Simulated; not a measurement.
# ZnGeSiH3: results and run times by method

ZnGeSiH3 (SMILES [SiH3][Ge][Zn]) has 6 atoms, and is taken here as neutral and with spin multiplicity 2. A run at the CCSD(T)/def2-SVP level (96 basis functions) needed 42 s, on 2 threads of an AMD EPYC 7R43 (Zen 3).

Neighbour distances: Zn–Ge 2.42 Å, Ge–Si 2.48 Å, Si–H 1.51 Å. Single points, run with an electronic-structure code. Settings: unrestricted. Hardware for each run: 2 threads of an AMD EPYC 7R43 (Zen 3).
- PBE0 (def2-TZVPD, 175 functions; also forces): 20 s; energy −4147.02944 hartree, dipole 2.92 D
- MP2 (def2-TZVPP, 196 functions; 19 frozen orbitals): 54 s; energy −4144.98922 hartree, correlation energy −1.16798 hartree
- CCSD(T) (def2-SVP, 96 functions; 19 frozen orbitals): 42 s; energy −4143.90371 hartree, correlation energy −0.69374 hartree

No ratio to PBE0/def2-TZVPD is drawn for MP2/def2-TZVPP or CCSD(T)/def2-SVP, since the runs differ in settings. ⟨S²⟩ of the unrestricted determinant reaches 1.19, against 0.75 for a pure spin state.

Another geometry was used too. Neighbour distances: Zn–Ge 2.33 Å, Ge–Si 2.37 Å, Si–H 1.47 to 1.48 Å. Single point, run with an electronic-structure code. Settings: def2-SVP (96 functions); unrestricted; no search from other starts. r²SCAN-D4 took 5.7 s on 2 threads of an AMD EPYC 7R43 (Zen 3). Result: energy −4146.99029 hartree.

The CCSD(T)/def2-SVP run was launched with `dft run input.yaml --threads 2 --pin off --max-ram 4350MiB --events-out events.jsonl --progress --plain --runs-dir runs`.

Each time is the wall time of a single run on a shared host, where other jobs can slow it. The times of the program are those of a development build of December 2026. Unless noted, its times include a search for a lower state from other starts. The results hold for the settings shown, and need not be converged.
